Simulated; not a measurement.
# Timings for C7H20GaN: PBE, B2PLYP and more

C7H20GaN has 29 atoms, and is taken here with a charge of −1 and with spin multiplicity 2. A run at the B2PLYP/def2-TZVP level (416 basis functions) finished in 63 s, on 4 threads of an Arm Neoverse V2, building on an earlier run. Every run below took under five minutes.

Neighbour distances include: Ga–N 2.21 Å, Ga–C 2.01 Å, C–N 1.50 Å, C–C 1.53 to 1.54 Å. Single points, run with an electronic-structure code. Settings: def2-TZVP (416 functions); unrestricted; no search from other starts. Hardware for each run: 4 threads of an Arm Neoverse V2.
- PBE-D4 (started from an earlier run): 18 s; energy −2257.76494 hartree
- PBE0-D4: 35 s; energy −2257.85392 hartree
- B2PLYP (17 frozen orbitals; started from an earlier run): 63 s; energy −2257.79063 hartree

No ratio to PBE-D4 is drawn for PBE0-D4 or B2PLYP, because of different settings or a start from an earlier run. The highest filled level lies above zero in at least one run, where the extra charge is then held only by the finite basis.

The B2PLYP run was launched with `dft run in.yaml --threads 4 --pin off --events-out ev --progress --plain --max-ram 6963MiB`.

Each time is the wall time of a single run on a host shared with other jobs, which makes it rough. The program was a development build of December 2026, and later builds may differ in speed. Results belong to these settings; their convergence is not shown here.
